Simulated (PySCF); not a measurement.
# What ωB97X-D and PBE0 cost for C4H10O2

C4H10O2 (SMILES OCCCCO) has 16 atoms, and is taken here as neutral and with spin multiplicity 1. An NMR calculation at the PBE0/pcSseg-2 level (356 basis functions) finished in 68 s in PySCF, on 1 thread of an Arm Neoverse V1. Every run below took under five minutes.

Neighbour distances: C–O 1.41 Å, C–C 1.52 Å, O–H 0.96 Å, C–H 1.09 to 1.10 Å. NMR calculation with field gradients and fields on a grid, computed with PySCF 2.14.0 (with in-house routines). Settings: pcSseg-2 (356 functions); density fitting. PBE0 took 68 s on 1 thread of an Arm Neoverse V1. Result: mean C shielding 136.0 ppm, mean H shielding 29.47 ppm, HOMO–LUMO gap 8.15 eV.

Another geometry was used too. Neighbour distances: C–O 1.40 Å, C–C 1.52 Å, O–H 0.96 Å, C–H 1.10 to 1.11 Å. TDDFT calculation with polarisability, computed with PySCF 2.14.0 (with in-house routines). Settings: def2-SVPD (206 functions); density fitting; continuum solvent, chloroform. ωB97X-D (6 singlets) took 22 s on 1 thread of an Intel Xeon 6975P-C (Granite Rapids). Result: lowest singlet excitation 7.52 eV, HOMO–LUMO gap 12.16 eV.

Times are wall-clock times, each measured once on a host shared with other jobs, which makes it rough. The results hold for the settings shown, and need not be converged.
